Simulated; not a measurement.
# GeH5SOCl at 2 levels of theory: results, times and hardware

GeH5SOCl has 9 atoms, and is taken here as neutral and with spin multiplicity 1. A geometry optimisation at the BHLYP/def2-SVP level (107 basis functions) finished in 29 s, on 2 threads of an Arm Neoverse V2. Every run below took under a minute.

Neighbour distances at the start include: Ge–Cl 2.17 Å, Ge–S 2.24 Å, Ge–H 1.52 Å, S–H 1.34 Å. No bond of normal length joins GeH3SCl and H2O, which come within 2.60 Å. Geometry optimisation, computed with an electronic-structure code. Settings: def2-SVP (107 functions). BHLYP took 29 s on 2 threads of an Arm Neoverse V2. Result: energy −3013.03204 hartree, dipole 3.55 D.

Neighbour distances at the start include: Ge–Cl 2.20 Å, Ge–S 2.25 Å, Ge–H 1.54 Å, S–H 1.36 Å. No bond of normal length joins GeH3SCl and H2O, which come within 2.60 Å. Geometry optimisation, computed with an electronic-structure code. Settings: def2-SVP (107 functions). PBE took 15 s on 2 threads of an Arm Neoverse V1. Result: energy −3012.33089 hartree, dipole 2.11 D.

The BHLYP run was launched with `dft run input.yaml --threads 2 --pin off --max-ram 3072MiB --backend cpu --events-out ev --progress --plain --runs-dir out`.

Times are wall-clock times, each measured once on a shared host, where other jobs can slow it. The times of the program are those of a development build of December 2026. Unless noted, its times include a search for a lower state from other starts. The results hold for the settings shown, and need not be converged.
